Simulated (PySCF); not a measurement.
# C6H8F4 at 2 levels of theory: results, times and hardware

C6H8F4 (SMILES FCC1CCC1C(F)(F)F) has 18 atoms, and is taken here as neutral and with spin multiplicity 1. An NMR calculation at the PBE0/pcSseg-1 level (210 basis functions) needed 68 s in PySCF, on 1 thread of an Arm Neoverse N1.

Neighbour distances: C–F 1.34 to 1.37 Å, C–C 1.50 to 1.55 Å, C–H 1.10 Å. NMR calculations, run with PySCF 2.14.0 (with in-house routines). Settings: pcSseg-1 (210 functions); density fitting. Each run used 1 thread of an Arm Neoverse N1.

| Method | Mean C shielding (ppm) | Mean H shielding (ppm) | HOMO–LUMO gap (eV) | Wall time | Notes |
| --- | --- | --- | --- | --- | --- |
| CAM-B3LYP | 124.5 | 28.52 | 12.19 | 84 s |  |
| PBE0 | 127.3 | 28.44 | 9.89 | 68 s | also field gradients |

No ratio is drawn from the two times, since the runs differ in settings.

Each time is the wall time of a single run on a host shared with other jobs, which makes it rough. The results hold for the settings shown, and need not be converged.
